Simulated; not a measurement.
# Timings for Ca16SeS15: PBEsol and HSE06

The system is a periodic cell of composition Ca16SeS15. A run at the HSE06 level (64 atoms, 1×1×1 k mesh) took 17 s, on one NVIDIA GB200 GPU and 8 threads of an Arm Neoverse V2.

Cell: 64 atoms, space group Cmmm, edges of 11.296 Å, angles of 90°, 22.52 Å³ per atom. Single point with forces, populations and analysis of states, run with an electronic-structure code. Settings: plane waves to 420 eV with PAW; a 1×1×1 k mesh; no spin polarisation. HSE06 took 17 s on one NVIDIA GB200 GPU and 8 threads of an Arm Neoverse V2. Result: gap 3.26 eV, largest force 0.016 eV/Å.

Starting cell: 64 atoms, edges of 11.295 Å, angles of 90°, 22.51 Å³ per atom. Relaxation of the atoms and part of the cell, run with an electronic-structure code. Further output: populations. Settings: plane waves to 420 eV with PAW; a 1×1×1 shifted k mesh; no spin polarisation; symmetry off. PBEsol took 5.9 s on one NVIDIA GB200 GPU and 8 threads of an Arm Neoverse V2. Result: relaxed volume 22.52 Å³/atom, gap 2.85 eV.

The HSE06 run was launched with `dft run in.yaml --threads 8 --pin off --max-ram 118750MiB --runs-dir r --events-out ev --progress --plain --backend cuda --devices 0, --max-vram 170GiB`.

Times are wall-clock times, each measured once on a shared host, where other jobs can slow it. Other jobs may have used the GPU too. The program was a development build of December 2026, and later builds may differ in speed. Gaps are read on the k mesh, which can miss the band edges. The results hold for the settings shown, and need not be converged.
